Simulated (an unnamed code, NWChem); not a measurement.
# The cost of calculations on C2H9GaS

C2H9GaS (SMILES [CH3][GaH-]([CH3])[SH2+]) has 13 atoms, and is taken here as neutral and with spin multiplicity 1. A run at the CCSD(T)/def2-TZVPP level (278 basis functions) took 3.7 min in the unnamed code, on 4 threads of an Arm Neoverse V2.

Neighbour distances include: Ga–S 2.66 Å, Ga–C 1.98 to 1.99 Å, Ga–H 1.58 Å, S–H 1.34 Å. Single points, computed with the unnamed code. Each run used 4 threads of an Arm Neoverse V2.

| Method | Basis | Energy (hartree) | Correlation energy (hartree) | HOMO–LUMO gap (eV) | Dipole (D) | Wall time | Notes |
| --- | --- | --- | --- | --- | --- | --- | --- |
| LDA | def2-TZVPP (278 functions) | −2399.51068 | – | 4.74 | – | 1.3 s |  |
| revPBE-D4 | def2-TZVPP (278 functions) | −2404.50503 | – | 4.66 | – | 2.1 s |  |
| B97M-V | def2-TZVPP (278 functions) | −2404.25187 | – | 5.17 | – | 9.5 s |  |
| r²SCAN-D4 | def2-TZVPP (278 functions) | −2404.63024 | – | 5.21 | 2.85 | 5.0 s | also forces |
| HSE06-D4 | def2-TZVPP (278 functions) | −2404.21450 | – | 6.11 | – | 3.7 s |  |
| PBE0-D4 | def2-TZVPP (278 functions) | −2404.22899 | – | 6.90 | – | 3.3 s |  |
| r²SCAN0-D4 | def2-TZVPP (278 functions) | −2404.59447 | – | 7.26 | – | 5.5 s |  |
| B2PLYP | def2-TZVPP (278 functions) | −2404.14104 | – | – | – | 6.0 s | 16 frozen orbitals |
| MP2 | def2-QZVPP (543 functions) | −2402.93832 | −1.08913 | – | – | 26 s | 16 frozen orbitals |
| RPA@PBE | def2-TZVPP (278 functions) | −2403.09050 | −1.35913 | – | – | 5.5 s | 16 frozen orbitals |
| CCSD(T) | def2-TZVPP (278 functions) | −2402.68172 | −0.88798 | – | – | 3.7 min | 16 frozen orbitals |

At the same numerical settings on the same kind of machine, B2PLYP/def2-TZVPP took about 4.6 times as long as LDA/def2-TZVPP, RPA@PBE/def2-TZVPP about 4.2 times and CCSD(T)/def2-TZVPP about 170 times. No ratio to LDA/def2-TZVPP is drawn for r²SCAN-D4/def2-TZVPP or MP2/def2-QZVPP, since the runs differ in settings.

Neighbour distances include: Ga–S 2.66 Å, Ga–C 1.98 to 1.99 Å, Ga–H 1.58 Å, S–H 1.34 Å. Single points, run with NWChem 7.3.0.

| Method | Basis | Energy (hartree) | Correlation energy (hartree) | HOMO–LUMO gap (eV) | Dipole (D) | Notes |
| --- | --- | --- | --- | --- | --- | --- |
| B3LYP | 6-31G* (102 functions) | −2404.44189 | – | 6.45 | 2.98 | Cartesian functions; also forces |
| MP2 | STO-3G (46 functions) | −2374.29144 | −0.18532 | – | – | 16 frozen orbitals; also forces |
| CCSD(T) | 6-31G* (96 functions) | −2402.12159 | −0.69320 | – | – | 16 frozen orbitals |

No ratio to B3LYP/6-31G* is drawn for MP2/STO-3G or CCSD(T)/6-31G*, since the runs differ in hardware and settings.

The CCSD(T)/def2-TZVPP run was launched with `dft run in.yaml --threads 4 --pin off --events-out ev --progress --plain --max-ram 10444MiB`.

Times are wall-clock times, each measured once on a host shared with other jobs, which makes it rough. The unnamed code was a development build of December 2026, and later builds may differ in speed. Unless noted, its times include a search for a lower state from other starts. The results hold for the settings shown, and need not be converged.
